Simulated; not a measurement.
# What r²SCAN and PBE0 cost for BHCl2F

BHCl2F has 5 atoms, and is taken here as neutral and with spin multiplicity 2. A geometry optimisation at the PBE0/def2-SVP level (69 basis functions) needed 20 s, on 2 threads of an Arm Neoverse V1.

Neighbour distances at the start: B–Cl 1.74 Å, B–F 1.32 Å. No bond of normal length joins BCl2F and H, which come within 2.13 Å. Geometry optimisation, run with an electronic-structure code. Settings: def2-SVP (69 functions); unrestricted. PBE0 took 20 s on 2 threads of an Arm Neoverse V1. Result: energy −1044.92442 hartree, dipole 0.25 D.

Neighbour distances at the start: B–Cl 1.75 Å, B–F 1.32 Å. No bond of normal length joins BCl2F and H, which come within 2.13 Å. Geometry optimisation, run with an electronic-structure code. Settings: def2-SVP (69 functions); unrestricted. r²SCAN-D4 took 39 s on 2 threads of an Arm Neoverse V1. Result: energy −1045.24012 hartree, dipole 0.20 D.

The PBE0 run was launched with `dft run input.yaml --threads 2 --pin off --max-ram 3072MiB --backend cpu --events-out ev --progress --plain --runs-dir out`.

Times are wall-clock times, each measured once on a host shared with other jobs, which makes it rough. The times of the program are those of a development build of December 2026. Unless noted, its times include a search for a lower state from other starts. Results belong to these settings; their convergence is not shown here.
